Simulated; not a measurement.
# What PBE and PBE0 cost for C2H7FSn

C2H7FSn has 11 atoms, and is taken here as neutral and with spin multiplicity 3, which need not be its ground state. A run at the PBE0-D4/def2-TZVP level (185 basis functions) needed 18 s, on 4 threads of an Arm Neoverse V1. Every run below took under a minute.

Neighbour distances: Sn–F 1.95 Å, Sn–C 2.14 Å, Sn–H 1.72 Å, C–H 1.10 Å. Single points, computed with an electronic-structure code. Settings: def2-TZVP (185 functions); unrestricted; no search from other starts; core potential. Hardware for each run: 4 threads of an Arm Neoverse V1.
- PBE-D4 (started from an earlier run): 7.0 s; energy −394.24154 hartree
- r²SCAN-D4 (started from an earlier run): 20 s; energy −394.43232 hartree
- PBE0-D4: 18 s; energy −394.24738 hartree

No ratio to PBE-D4 is drawn for r²SCAN-D4 or PBE0-D4, because of different settings or a start from an earlier run.

The PBE0-D4 run was launched with `dft run in.yaml --threads 4 --pin off --events-out ev --progress --plain --max-ram 3916MiB`.

Each time is the wall time of a single run on a host shared with other jobs, which makes it rough. The program was a development build of December 2026, and later builds may differ in speed. Results belong to these settings; their convergence is not shown here.
